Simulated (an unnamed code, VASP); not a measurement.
# The cost of calculations on Pt11

The system is a slab of composition Pt11. A run at the r²SCAN level (11 atoms, 8×12×1 k mesh) finished in 64 min in VASP, with 1 MPI rank on an AMD EPYC (Zen 5).

Starting cell: 11 atoms, edges of 3.969, 2.807 and 30.034 Å, angles of 90°. Relaxation of the atoms, run with the unnamed code. Settings: plane waves to 420 eV with PAW (an earlier set); an 8×12×1 k mesh; no spin polarisation; PBE. Result: no gap.

Another structure of this composition: 11 atoms, edges of 3.939, 2.785 and 29.927 Å, angles of 90°. Single point with forces and stress, run with VASP 6.6.1. Settings: plane waves to 440 eV with PAW (Pt); an 8×12×1 k mesh; no spin polarisation. r²SCAN took 64 min with 1 MPI rank on an AMD EPYC (Zen 5). Result: no gap, largest force 0.990 eV/Å.

The forces show that the atoms are well away from equilibrium. The time of r²SCAN includes a first step with PBE, which took 13 min.

Each step of the r²SCAN run was launched with `mpirun -np 1 vasp_std > vasp.out`.

Times are wall-clock times, each measured once on a host shared with other jobs, which makes it rough. Results belong to these settings; their convergence is not shown here.
